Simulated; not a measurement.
# The cost of calculations on BGeHO

BGeHO (SMILES [BH]1[O][Ge]1) has 4 atoms, and is taken here as neutral and with spin multiplicity 3, which need not be its ground state. A run at the CCSD(T)/def2-TZVPP level (124 basis functions) needed 95 s, on 1 thread of an Arm Neoverse V2. Every run below took under five minutes.

Neighbour distances: Ge–O 2.17 Å, B–Ge 2.13 Å, B–O 1.26 Å, B–H 1.16 Å. Single points, run with an electronic-structure code. Settings: unrestricted. Each one ran with 1 thread of an Arm Neoverse V2.

| Method | Basis | Energy (hartree) | Wall time | Notes |
| --- | --- | --- | --- | --- |
| r²SCAN-D4 | def2-SVP (65 functions) | −2177.24941 | 3.3 s | no search from other starts |
| HF | STO-3G (29 functions) | −2150.48121 | 0.43 s |  |

No cost ratio is given, since the runs differ in settings.

Another geometry was used too. Neighbour distances: Ge–O 2.23 Å, B–Ge 2.28 Å, B–O 1.25 Å, B–H 1.19 Å. Single point, computed with an electronic-structure code. Settings: def2-TZVPP (124 functions); unrestricted. CCSD(T) (11 frozen orbitals) took 95 s on 1 thread of an Arm Neoverse V2. Result: energy −2176.08757 hartree, correlation energy −0.56228 hartree.

The CCSD(T)/def2-TZVPP run was launched with `dft run input.yaml --threads 1 --pin off --max-ram 2610MiB --events-out events.jsonl --progress --plain --runs-dir runs`.

Each time is the wall time of a single run on a shared host, where other jobs can slow it. The times of the program are those of a development build of December 2026. Unless noted, its times include a search for a lower state from other starts. Results belong to these settings; their convergence is not shown here.
